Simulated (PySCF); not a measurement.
# Timings for C7H6N2: mPW1PW91 and PBE0

C7H6N2 (SMILES CC#Cc1ncccn1) has 15 atoms, and is taken here as neutral and with spin multiplicity 1. An NMR calculation at the PBE0/pcSseg-1 level (183 basis functions) took 22 s in PySCF, on 1 thread of an Arm Neoverse V1. Every run below took under a minute.

Neighbour distances: C–N 1.32 to 1.33 Å, C–C 1.20 to 1.44 Å, C–H 1.08 to 1.09 Å. NMR calculations with field gradients, computed with PySCF 2.14.0 (with in-house routines). Settings: density fitting.

| Method | Basis | Mean C shielding (ppm) | Mean H shielding (ppm) | HOMO–LUMO gap (eV) | Wall time | Hardware |
| --- | --- | --- | --- | --- | --- | --- |
| PBE0 | pcSseg-1 (183 functions) | 73.1 | 26.38 | 5.82 | 22 s | 1 thread, Arm Neoverse V1 |
| mPW1PW91 | pcSseg-0 (93 functions) | 76.2 | 27.87 | 5.60 | 15 s | 1 thread, Arm Neoverse N1 |

No cost ratio is given, since the runs differ in hardware and settings.

Each time is the wall time of a single run on a shared host, where other jobs can slow it. Results belong to these settings; their convergence is not shown here.
